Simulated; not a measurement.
# The cost of calculations on MgAlNO2

MgAlNO2 (SMILES O=[N][Mg][O][Al]) has 5 atoms, and is taken here as neutral and with spin multiplicity 1. A run at the CCSD(T)/def2-TZVP level (162 basis functions) finished in 1.7 min, on 1 thread of an Arm Neoverse V2.

Neighbour distances: Al–O 1.69 Å, Mg–O 1.82 Å, Mg–N 2.22 Å, N–O 1.19 Å. Single point, run with an electronic-structure code. Settings: def2-TZVP (162 functions). CCSD(T) (9 frozen orbitals) took 1.7 min on 1 thread of an Arm Neoverse V2. Result: energy −646.74578 hartree, correlation energy −0.96218 hartree.

Another geometry was used too. Neighbour distances: Al–O 1.69 Å, Mg–O 1.81 Å, Mg–N 1.91 Å, N–O 1.21 Å. Single point, computed with an electronic-structure code. Settings: def2-TZVPD (195 functions). PBE0 took 21 s on 1 thread of an Arm Neoverse V2. Result: energy −647.34831 hartree.

The CCSD(T)/def2-TZVP run was launched with `dft run input.yaml --threads 1 --pin off --max-ram 2610MiB --events-out events.jsonl --progress --plain --runs-dir runs`.

Each time is the wall time of a single run on a shared host, where other jobs can slow it. The program was a development build of December 2026, and later builds may differ in speed. Unless noted, its times include a search for a lower state from other starts. Results belong to these settings; their convergence is not shown here.
